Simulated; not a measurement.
# Timings for Si8As: PBE, RPA@PBE and more

Si8As has 9 atoms, and is taken here with a charge of −1 and with spin multiplicity 1. A run at the RPA@PBE/def2-SVPD level (230 basis functions) finished in 17 s, on 4 threads of an Arm Neoverse V2, building on an earlier run. Every run below took under a minute.

Neighbour distances: Si–As 2.48 to 2.63 Å, Si–Si 2.32 to 2.71 Å. Single points, computed with an electronic-structure code. Settings: no search from other starts. Each run used 4 threads of an Arm Neoverse V2.

| Method | Basis | Energy (hartree) | Correlation energy (hartree) | HOMO–LUMO gap (eV) | Wall time | Notes |
| --- | --- | --- | --- | --- | --- | --- |
| PBE-D4 | def2-SVPD (230 functions) | −4549.52028 | – | 1.61 | 7.0 s | started from an earlier run |
| r²SCAN-D4 | def2-TZVPD (398 functions) | −4551.80761 | – | 1.74 | 39 s | started from an earlier run; also forces |
| HF | 6-31G (131 functions) | −4544.84583 | – | 6.97 | 2.5 s |  |
| B3LYP-D4 | 6-31G (131 functions) | −4551.42574 | – | 2.75 | 4.5 s |  |
| PBE0-D4 | def2-SVPD (230 functions) | −4549.76342 | – | 2.92 | 13 s | started from an earlier run |
| MP2 | def2-SVPD (230 functions) | −4545.70411 | −1.10942 | – | 11 s | 49 frozen orbitals; started from an earlier run |
| RPA@PBE | def2-SVPD (230 functions) | −4546.15116 | −1.64025 | – | 17 s | 49 frozen orbitals; started from an earlier run |

On like hardware and at like settings, B3LYP-D4/6-31G took about 1.8 times as long as HF/6-31G. No ratio to HF/6-31G is drawn for PBE0-D4/def2-SVPD, MP2/def2-SVPD or RPA@PBE/def2-SVPD, since the runs differ in settings.

The RPA@PBE/def2-SVPD run was launched with `dft run in.yaml --threads 4 --pin off --events-out ev --progress --plain --max-ram 4787MiB`.

Times are wall-clock times, each measured once on a host shared with other jobs, which makes it rough. The times of the program are those of a development build of December 2026. Results belong to these settings; their convergence is not shown here.
